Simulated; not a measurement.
# How long does CCSD(T) take for CH7SSi?

CH7SSi has 10 atoms, and is taken here with a charge of +1 and with spin multiplicity 1. A run at the CCSD(T)/def2-TZVPP level (213 basis functions) finished in 62 s, on 2 threads of an Arm Neoverse V2. Every run below took under five minutes.

Neighbour distances: Si–C 1.72 Å, S–H 1.35 to 1.38 Å, Si–H 1.48 Å, C–H 1.09 Å. No bond of normal length joins CH4Si and H3S, which come within 2.79 Å. Single points, run with an electronic-structure code. Settings: def2-TZVPP (213 functions). Hardware for each run: 2 threads of an Arm Neoverse V2.

| Method | Energy (hartree) | Correlation energy (hartree) | HOMO–LUMO gap (eV) | Wall time | Notes |
| --- | --- | --- | --- | --- | --- |
| PBE-D4 | −729.29026 | – | – | 2.3 s |  |
| r²SCAN-D4 | −729.58698 | – | – | 5.5 s |  |
| B3LYP-D4 | −729.72772 | – | – | 3.0 s |  |
| PBE0-D4 | −729.35587 | – | 4.80 | 3.5 s |  |
| ωB97M-V | −729.58069 | – | – | 10 s |  |
| CCSD(T) | −728.65629 | −0.56842 | – | 62 s | 11 frozen orbitals |

On like hardware and at like settings, r²SCAN-D4 took about 2.4 times as long as PBE-D4, ωB97M-V about 4.4 times and CCSD(T) about 27 times.

The CCSD(T) run was launched with `dft run in.yaml --threads 2 --pin off --events-out ev --progress --plain --max-ram 4352MiB`.

Times are wall-clock times, each measured once on a host shared with other jobs, which makes it rough. The program was a development build of December 2026, and later builds may differ in speed. Unless noted, its times include a search for a lower state from other starts. The results hold for the settings shown, and need not be converged.
